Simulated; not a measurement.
# The cost of calculations on CsNa4Mg3

The system is a crystal of composition CsNa4Mg3. A run at the r²SCAN level (8 atoms, 6×6×4 k mesh) needed 36 s, on 1 thread of an Intel Xeon 6975P-C (Granite Rapids).

Cell: 8 atoms, space group P6/mmm, edges of 5.437, 5.437 and 13.258 Å, angles of 90°, 90° and 120°, 42.43 Å³ per atom. Single points with forces and stress, computed with an electronic-structure code. Settings: no spin polarisation. Each run used 1 thread of an Intel Xeon 6975P-C (Granite Rapids).
- PBE (plane waves to 420 eV with PAW; 6×6×2 mesh): 9.3 s; no gap, pressure 0.0 GPa, largest force 0.007 eV/Å
- r²SCAN (plane waves to 500 eV with PAW; 6×6×4 mesh): 36 s; no gap, pressure −0.1 GPa, largest force 0.040 eV/Å

No ratio is drawn from the two times, since the runs differ in settings.

The r²SCAN run was launched with `dft run input.yaml --threads 1 --pin off --max-ram 2560MiB --backend cpu --events-out ev --progress --plain --runs-dir out`.

Each time is the wall time of a single run on a shared host, where other jobs can slow it. The times of the program are those of a development build of December 2026. Results belong to these settings; their convergence is not shown here.
